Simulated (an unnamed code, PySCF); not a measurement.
# Timings for C4H9N: PBE, CCSD(T) and more

C4H9N (SMILES NCC1CC1) has 14 atoms, and is taken here as neutral and with spin multiplicity 1. A run at the CCSD(T)/def2-TZVPP level (281 basis functions) needed 4.1 min in the unnamed code, on 4 threads of an Arm Neoverse V1.

Neighbour distances: C–N 1.45 Å, C–C 1.50 to 1.51 Å, N–H 1.01 Å, C–H 1.08 to 1.10 Å. Single points, run with the unnamed code. Each run used 4 threads of an Arm Neoverse V1.

| Method | Basis | Energy (hartree) | Correlation energy (hartree) | HOMO–LUMO gap (eV) | Dipole (D) | Wall time | Notes |
| --- | --- | --- | --- | --- | --- | --- | --- |
| PBE-D4 | def2-TZVPP (281 functions) | −212.36161 | – | 5.71 | 1.30 | 3.0 s | also forces |
| r²SCAN-D4 | def2-TZVPP (281 functions) | −212.51156 | – | 6.78 | 1.33 | 5.5 s | also forces |
| B3LYP-D4 | def2-TZVPP (281 functions) | −212.66209 | – | 7.41 | 1.35 | 5.5 s | also forces |
| PBE0-D4 | def2-TZVPP (281 functions) | −212.39211 | – | 8.00 | – | 3.0 s |  |
| ωB97X-V | def2-TZVPP (281 functions) | −212.58170 | – | 12.33 | – | 8.5 s |  |
| B2PLYP | def2-TZVPP (281 functions) | −212.44330 | – | – | – | 6.5 s | 5 frozen orbitals |
| MP2 | def2-QZVPP (555 functions) | −212.16940 | −0.95684 | – | – | 33 s | 5 frozen orbitals |
| CCSD(T) | def2-TZVPP (281 functions) | −212.18371 | −0.98119 | – | – | 4.1 min | 5 frozen orbitals |

On like hardware and at like settings, r²SCAN-D4/def2-TZVPP took about 1.9 times as long as PBE-D4/def2-TZVPP, and B3LYP-D4/def2-TZVPP about 1.9 times. No ratio to PBE-D4/def2-TZVPP is drawn for the other higher levels, since the runs differ in settings.

Another geometry was used too. Neighbour distances: C–N 1.45 Å, C–C 1.50 Å, N–H 1.02 Å, C–H 1.09 to 1.11 Å. NMR calculations, run with PySCF 2.14.0 (with in-house routines). Settings: pcSseg-1 (130 functions); density fitting. Each one ran with 1 thread of an Arm Neoverse V1.

| Method | Mean C shielding (ppm) | Mean H shielding (ppm) | HOMO–LUMO gap (eV) |
| --- | --- | --- | --- |
| PBE | 159.8 | 30.36 | 5.87 |
| B3LYP | 159.9 | 30.58 | 7.67 |

The CCSD(T)/def2-TZVPP run was launched with `dft run in.yaml --threads 4 --pin off --events-out ev --progress --plain --max-ram 10444MiB`.

Times are wall-clock times, each measured once on a shared host, where other jobs can slow it. The times of the unnamed code are those of a development build of December 2026. Unless noted, its times include a search for a lower state from other starts. Results belong to these settings; their convergence is not shown here.
